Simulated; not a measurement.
# The cost of calculations on C4H6Na

C4H6Na has 11 atoms, and is taken here as neutral and with spin multiplicity 2. A run at the CCSD(T)/def2-SVP level (101 basis functions) took 50 s, on 2 threads of an Arm Neoverse V1. Every run below took under a minute.

Neighbour distances: Na–C 2.34 to 2.99 Å, C–C 1.42 to 1.46 Å, C–H 1.10 to 1.11 Å. Single points, run with an electronic-structure code. Settings: unrestricted. Each one ran with 2 threads of an Arm Neoverse V1.
- PBE0 (def2-TZVPD, 237 functions; also forces): 21 s; energy −317.99383 hartree, dipole 6.26 D
- MP2 (def2-TZVPP, 240 functions; 5 frozen orbitals): 30 s; energy −317.60325 hartree, correlation energy −0.81686 hartree
- CCSD(T) (def2-SVP, 101 functions; 5 frozen orbitals): 50 s; energy −317.16414 hartree, correlation energy −0.60549 hartree

No ratio to PBE0/def2-TZVPD is drawn for MP2/def2-TZVPP or CCSD(T)/def2-SVP, since the runs differ in settings. ⟨S²⟩ of the unrestricted determinant reaches 0.96, against 0.75 for a pure spin state.

Another geometry was used too. Neighbour distances: Na–C 2.31 to 2.85 Å, C–C 1.38 to 1.45 Å, C–H 1.08 to 1.09 Å. Single point, computed with an electronic-structure code. Settings: def2-SVP (101 functions); unrestricted; no search from other starts. r²SCAN-D4 took 4.8 s on 2 threads of an Arm Neoverse V1. Result: energy −317.93528 hartree.

The CCSD(T)/def2-SVP run was launched with `dft run input.yaml --threads 2 --pin off --max-ram 4350MiB --events-out events.jsonl --progress --plain --runs-dir runs`.

Each time is the wall time of a single run on a shared host, where other jobs can slow it. The program was a development build of December 2026, and later builds may differ in speed. Unless noted, its times include a search for a lower state from other starts. The results hold for the settings shown, and need not be converged.
